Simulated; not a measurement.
# Timings for CH2MgOSi: PBE, CCSD(T) and more

CH2MgOSi has 6 atoms, and is taken here as neutral and with spin multiplicity 1. A run at the CCSD(T)/def2-TZVPP level (164 basis functions) needed 40 s, on 2 threads of an Arm Neoverse V2.

Neighbour distances include: Mg–Si 2.58 Å, Si–C 1.82 Å, C–O 1.15 Å, Si–H 1.53 Å. Single points, computed with an electronic-structure code. Settings: def2-TZVPP (164 functions). Each run used 2 threads of an Arm Neoverse V2.

| Method | Energy (hartree) | Correlation energy (hartree) | HOMO–LUMO gap (eV) | Wall time | Notes |
| --- | --- | --- | --- | --- | --- |
| PBE-D4 | −603.72446 | – | – | 1.4 s |  |
| r²SCAN-D4 | −604.00154 | – | – | 3.6 s |  |
| B3LYP-D4 | −604.16259 | – | – | 2.4 s |  |
| PBE0-D4 | −603.75840 | – | 4.84 | 2.2 s |  |
| ωB97M-V | −604.04212 | – | – | 8.0 s |  |
| CCSD(T) | −603.18751 | −0.75623 | – | 40 s | 8 frozen orbitals |

With matching settings and hardware, r²SCAN-D4 took about 2.5 times as long as PBE-D4, ωB97M-V about 5.5 times and CCSD(T) about 28 times.

The CCSD(T) run was launched with `dft run in.yaml --threads 2 --pin off --events-out ev --progress --plain --max-ram 4352MiB`.

Each time is the wall time of a single run on a shared host, where other jobs can slow it. The program was a development build of December 2026, and later builds may differ in speed. Unless noted, its times include a search for a lower state from other starts. Results belong to these settings; their convergence is not shown here.
